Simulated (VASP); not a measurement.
How long does r²SCAN take for W3Al4C4?

The system is an interface cell of composition W3Al4C4. A run at the r²SCAN+rVV10 level (11 atoms, 10×10×1 k mesh) finished in 35 min in VASP, with 1 MPI rank on an AMD EPYC (Zen 5).

Cell: 11 atoms, edges of 2.902, 2.902 and 29.180 Å, angles of 90°, 90° and 120°. Single point with forces, stress and fields on a grid, computed with VASP 6.6.1. Settings: plane waves to 520 eV with PAW (Al, C, W_sv); a 10×10×1 k mesh; no spin polarisation. PBE-D3(BJ) took 14 min with 1 MPI rank on an Intel Xeon. Result: no gap, largest force 0.056 eV/Å.

Another structure of this composition: 11 atoms, edges of 2.906, 2.906 and 29.197 Å, angles of 90°, 90° and 120°. Single point with forces, stress and fields on a grid, run with VASP 6.6.1. Settings: plane waves to 580 eV with PAW (Al, C, W_sv); a 10×10×1 k mesh; no spin polarisation. r²SCAN+rVV10 took 35 min with 1 MPI rank on an AMD EPYC (Zen 5). Result: no gap, largest force 0.128 eV/Å.

The time of r²SCAN+rVV10 includes a first step with PBE, which took 11 min.

Each step of the r²SCAN+rVV10 run was launched with:
    mpirun -np 1 vasp_std > vasp.out

Each time is the wall time of a single run on a host shared with other jobs, which makes it rough. The results hold for the settings shown, and need not be converged.
